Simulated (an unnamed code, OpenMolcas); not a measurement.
# C2H2Te: results and run times by method

C2H2Te (SMILES C1=C[Te]1) has 5 atoms, and is taken here as neutral and with spin multiplicity 1. A run at the CCSD(T)/def2-TZVPP level (140 basis functions) needed 24 s in the unnamed code, on 2 threads of an Arm Neoverse V1.

Neighbour distances: C–Te 2.17 Å, C–C 1.27 Å, C–H 1.08 Å. Single points, computed with the unnamed code. Settings: core potential. Hardware for each run: 2 threads of an Arm Neoverse V1.

| Method | Basis | Energy (hartree) | Correlation energy (hartree) | HOMO–LUMO gap (eV) | Dipole (D) | Wall time | Notes |
| --- | --- | --- | --- | --- | --- | --- | --- |
| BLYP-D4 | def2-TZVPP (140 functions) | −345.30541 | – | 2.28 | – | 1.4 s |  |
| revPBE-D4 | def2-TZVPP (140 functions) | −345.41538 | – | 2.34 | – | 1.3 s |  |
| B97M-V | def2-TZVPP (140 functions) | −345.36516 | – | 2.66 | – | 6.0 s |  |
| r²SCAN-D4 | def2-TZVPP (140 functions) | −345.43107 | – | 2.65 | 1.98 | 3.2 s | also forces |
| HSE06-D4 | def2-TZVPP (140 functions) | −345.28484 | – | 3.39 | – | 2.0 s |  |
| PBE0-D4 | def2-TZVPP (140 functions) | −345.29110 | – | 4.15 | – | 1.7 s |  |
| r²SCANh-D4 | def2-TZVPP (140 functions) | −345.41476 | – | 3.33 | – | 3.1 s |  |
| B2PLYP | def2-TZVPP (140 functions) | −345.13041 | – | – | – | 3.2 s | 6 frozen orbitals |
| MP2 | def2-QZVPP (256 functions) | −344.79473 | −0.95924 | – | – | 8.0 s | 6 frozen orbitals |
| RPA@PBE | def2-TZVPP (140 functions) | −344.88678 | −1.08574 | – | – | 3.8 s | 6 frozen orbitals |
| CCSD(T) | def2-TZVPP (140 functions) | −344.62249 | −0.79246 | – | – | 24 s | 6 frozen orbitals |

At the same numerical settings on the same kind of machine, B2PLYP/def2-TZVPP took about 2.4 times as long as BLYP-D4/def2-TZVPP, RPA@PBE/def2-TZVPP about 2.8 times and CCSD(T)/def2-TZVPP about 17 times. No ratio to BLYP-D4/def2-TZVPP is drawn for r²SCAN-D4/def2-TZVPP or MP2/def2-QZVPP, since the runs differ in settings.

Another geometry was used too. Neighbour distances: C–Te 2.20 Å, C–C 1.27 Å, C–H 1.06 Å. Single points, run with OpenMolcas 26.06. Hardware for each run: 1 thread of an AMD EPYC 9R45 (Zen 5).

| Method | Basis | Energy (hartree) | Correlation energy (hartree) | HOMO–LUMO gap (eV) | Dipole (D) | Notes |
| --- | --- | --- | --- | --- | --- | --- |
| BP86 | def2-SVP (64 functions) | −345.40544 | – | 2.41 | 1.67 | core potential; also forces |
| HF | def2-SVP (64 functions) | −343.72632 | – | 9.79 | 2.04 | core potential; also forces |
| PBE0 | def2-SVP (64 functions) | −345.18655 | – | 4.28 | 1.70 | core potential; also forces |
| MP2 | def2-SVPD (91 functions) | −344.12963 | −0.39819 | – | – | 6 frozen orbitals; core potential |
| CCSD | STO-3G (39 functions) | −6623.15632 | −0.19003 | – | – | 20 frozen orbitals |

At the same numerical settings on the same kind of machine, PBE0/def2-SVP took about as long as BP86/def2-SVP. No ratio to BP86/def2-SVP is drawn for MP2/def2-SVPD or CCSD/STO-3G, since the runs differ in settings.

The CCSD(T)/def2-TZVPP run was launched with `dft run in.yaml --threads 2 --pin off --events-out ev --progress --plain --max-ram 4352MiB`.

Each time is the wall time of a single run on a host shared with other jobs, which makes it rough. The times of the unnamed code are those of a development build of December 2026. Unless noted, its times include a search for a lower state from other starts. The results hold for the settings shown, and need not be converged.
